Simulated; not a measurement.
# The cost of calculations on Ta36N59

The system is a supercell of composition Ta36N59 with a charge of +3 per cell. A run at the HSE06 level (95 atoms, 1×1×1 k mesh) needed 12 s, on one NVIDIA H100 GPU and 4 threads of an AMD EPYC 7R13 (Zen 3). Every run below took under a minute.

Cell: 95 atoms, edges of 11.632, 10.924 and 10.235 Å, angles of 90°, 90° and 110.8°, 12.80 Å³ per atom. Single points with forces, run with an electronic-structure code. Settings: no spin polarisation. Each one ran with one NVIDIA H100 GPU and 4 threads of an AMD EPYC 7R13 (Zen 3).
- PBEsol (plane waves to 420 eV with PAW (an earlier set); 1×1×1 shifted mesh): 1.9 s; gap 1.45 eV, largest force 0.296 eV/Å
- r²SCAN (plane waves to 500 eV with PAW (an earlier set); 1×1×1 mesh): 2.2 s; gap 1.73 eV, largest force 0.255 eV/Å
- HSE06 (plane waves to 420 eV with PAW (an earlier set); 1×1×1 mesh): 12 s; gap 2.41 eV, largest force 0.375 eV/Å

No ratio to PBEsol is drawn for r²SCAN or HSE06, since the runs differ in settings.

Each time is the wall time of a single run on a shared host, where other jobs can slow it. Other jobs may have used the GPU too. The times of the program are those of a development build of December 2026. Gaps lie between the cell's highest filled and lowest empty level on the k mesh. Results belong to these settings; their convergence is not shown here.
